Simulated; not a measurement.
# How long does CCSDTQ take for GaAsH?

GaAsH has 3 atoms, and is taken here as neutral and with spin multiplicity 2. A run at the CCSDTQ/cc-pVDZ level (59 basis functions) took 31 s, on one NVIDIA H100 GPU and 2 threads of an AMD EPYC 7R13 (Zen 3). Every run below took under five minutes.

Neighbour distances: Ga–As 2.56 Å, As–H 1.54 Å. Single points, run with an electronic-structure code. Settings: unrestricted.

| Method | Basis | Energy (hartree) | Correlation energy (hartree) | Wall time | Hardware | Notes |
| --- | --- | --- | --- | --- | --- | --- |
| BLYP | cc-pVTZ (100 functions) | −4161.51017 | – | 10 s | 1 thread, AMD EPYC 7R13 (Zen 3) |  |
| PBE | cc-pVTZ (100 functions) | −4160.75474 | – | 10 s | 1 thread, AMD EPYC 7R13 (Zen 3) |  |
| r²SCAN | cc-pVTZ (100 functions) | −4161.35763 | – | 27 s | 1 thread, AMD EPYC 7R13 (Zen 3) |  |
| HF | cc-pVTZ (100 functions) | −4158.10651 | – | 16 s | 1 thread, AMD EPYC 7R13 (Zen 3) |  |
| B3LYP | cc-pVTZ (100 functions) | −4161.48110 | – | 17 s | 1 thread, AMD EPYC 7R13 (Zen 3) |  |
| PBE0 | cc-pVTZ (100 functions) | −4160.85757 | – | 16 s | 1 thread, AMD EPYC 7R13 (Zen 3) |  |
| ωB97M-V | cc-pVTZ (100 functions) | −4161.15354 | – | 43 s | 1 thread, AMD EPYC 7R13 (Zen 3) |  |
| B2PLYP | cc-pVTZ (100 functions) | −4160.55721 | – | 25 s | 1 thread, AMD EPYC 7R13 (Zen 3) | 28 frozen orbitals |
| RPA@PBE | cc-pVTZ (100 functions) | −4158.40151 | −0.33481 | 14 s | 1 thread, AMD EPYC 7R13 (Zen 3) | 28 frozen orbitals |
| CCSD(T) | cc-pVTZ (100 functions) | −4158.30968 | −0.20316 | 98 s | 1 thread, AMD EPYC 7R13 (Zen 3) | 28 frozen orbitals |
| CCSDT(Q) | cc-pVTZ (100 functions) | −4158.31127 | −0.20475 | 29 s | 1 × NVIDIA H100 + 2 threads, AMD EPYC 7R13 (Zen 3) | 28 frozen orbitals |
| CCSDTQ | cc-pVDZ (59 functions) | −4158.13147 | −0.16898 | 31 s | 1 × NVIDIA H100 + 2 threads, AMD EPYC 7R13 (Zen 3) | 28 frozen orbitals |

No ratio to PBE/cc-pVTZ is drawn for the higher levels, because of different hardware or settings or searches for a lower state. CCSDT(Q)/cc-pVTZ lies 1.59 millihartree below CCSD(T)/cc-pVTZ.

The CCSDTQ/cc-pVDZ run was launched with `dft run in.yaml --threads 2 --pin off --events-out ev --progress --plain --max-ram 24576MiB --backend cuda --devices 0, --max-vram 18GiB`.

Times are wall-clock times, each measured once on a shared host, where other jobs can slow it. Other jobs may have used the GPU too. The program was a development build of December 2026, and later builds may differ in speed. Unless noted, its times include a search for a lower state from other starts. Results belong to these settings; their convergence is not shown here.
